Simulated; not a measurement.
Timings for Cd2H2Br2: PBE, PBE0 and more

Cd2H2Br2 has 6 atoms, and is taken here as neutral and with spin multiplicity 3, which need not be its ground state. A run at the PBE0-D4/def2-TZVP level (188 basis functions) finished in 17 s, on 4 threads of an Arm Neoverse V1.

Neighbour distances: Cd–Br 2.66 to 2.67 Å, Cd–H 1.67 Å. Single points, computed with an electronic-structure code. Settings: def2-TZVP (188 functions); unrestricted; no search from other starts; core potential. Hardware for each run: 4 threads of an Arm Neoverse V1.

Method     Energy (hartree)  Wall time  Notes
PBE-D4     −5484.20954       8.0 s      started from an earlier run
r²SCAN-D4  −5485.05877       16 s       started from an earlier run
PBE0-D4    −5484.35852       17 s

No ratio to PBE-D4 is drawn for r²SCAN-D4 or PBE0-D4, because of different settings or a start from an earlier run.

The PBE0-D4 run was launched with:
    dft run in.yaml --threads 4 --pin off --events-out ev --progress --plain --max-ram 3916MiB

Each time is the wall time of a single run on a host shared with other jobs, which makes it rough. The times of the program are those of a development build of December 2026. Results belong to these settings; their convergence is not shown here.
